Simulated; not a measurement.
# The cost of calculations on SiNHClF2

SiNHClF2 (SMILES [NH][Si](F)(F)Cl) has 6 atoms, and is taken here as neutral and with spin multiplicity 4, which need not be its ground state. A run at the CCSD(T)/cc-pVDZ level (83 basis functions) needed 71 s, on 1 thread of an Arm Neoverse V2.

Neighbour distances: Si–Cl 2.02 Å, Si–F 1.57 to 1.58 Å, Si–N 1.72 Å, N–H 1.02 Å. Single points, computed with an electronic-structure code. Settings: cc-pVDZ (83 functions); unrestricted. Hardware for each run: 1 thread of an Arm Neoverse V2.

| Method | Energy (hartree) | Correlation energy (hartree) | Wall time | Notes |
| --- | --- | --- | --- | --- |
| PBE | −1003.99336 | – | 14 s |  |
| revPBE | −1004.34672 | – | 14 s |  |
| r²SCAN | −1004.41882 | – | 34 s |  |
| HF | −1002.23177 | – | 9.9 s |  |
| B3LYP | −1004.60326 | – | 20 s |  |
| PBE0 | −1004.05358 | – | 19 s |  |
| ωB97X | −1004.49052 | – | 79 s |  |
| MP2 | −1002.92980 | −0.69804 | 4.8 s | 13 frozen orbitals |
| CCSD(T) | −1002.98000 | −0.74823 | 71 s | 13 frozen orbitals |

No ratio to PBE is drawn for the higher levels, because of different settings or searches for a lower state. MP2 gives 93 % of the correlation energy of CCSD(T).

The CCSD(T) run was launched with `dft run in.yaml --threads 1 --pin off --max-ram 2610MiB --events-out events.jsonl --progress --plain --runs-dir runs`.

Each time is the wall time of a single run on a shared host, where other jobs can slow it. The times of the program are those of a development build of December 2026. Unless noted, its times include a search for a lower state from other starts. Results belong to these settings; their convergence is not shown here.
